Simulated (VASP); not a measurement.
# The cost of calculations on Li3Zn

The system is a crystal of composition Li3Zn. A relaxation of cell and atoms at the r²SCAN level (4 atoms, 5×5×5 k mesh) finished in 11 min in VASP, with 1 MPI rank on an Intel Xeon.

Starting cell: 4 atoms, space group Pm-3m, edges of 4.360 Å, angles of 90°, 20.72 Å³ per atom. Relaxations of cell and atoms, computed with VASP 6.6.1. Settings: no spin polarisation. Each one ran with 1 MPI rank on an Intel Xeon.

| Method | Basis | k mesh | Relaxed volume (Å³/atom) | Gap (eV) | Wall time |
| --- | --- | --- | --- | --- | --- |
| LDA | PAW (Li_sv, Zn), 750 eV | 10×10×10 | 30.06 | none | 4.1 min |
| PBE | PAW (Li_sv, Zn), 750 eV | 6×6×6 | 32.87 | none | 91 s |
| r²SCAN | PAW (Li_sv, Zn), 830 eV | 5×5×5 | 32.46 | none | 11 min |

No ratio to PBE is drawn for r²SCAN, since the runs differ in settings. The time of r²SCAN includes a first relaxation with PBE, which took 56 s.

Each step of the r²SCAN run was launched with `mpirun -np 1 vasp_std > vasp.out`.

Times are wall-clock times, each measured once on a shared host, where other jobs can slow it. Results belong to these settings; their convergence is not shown here.
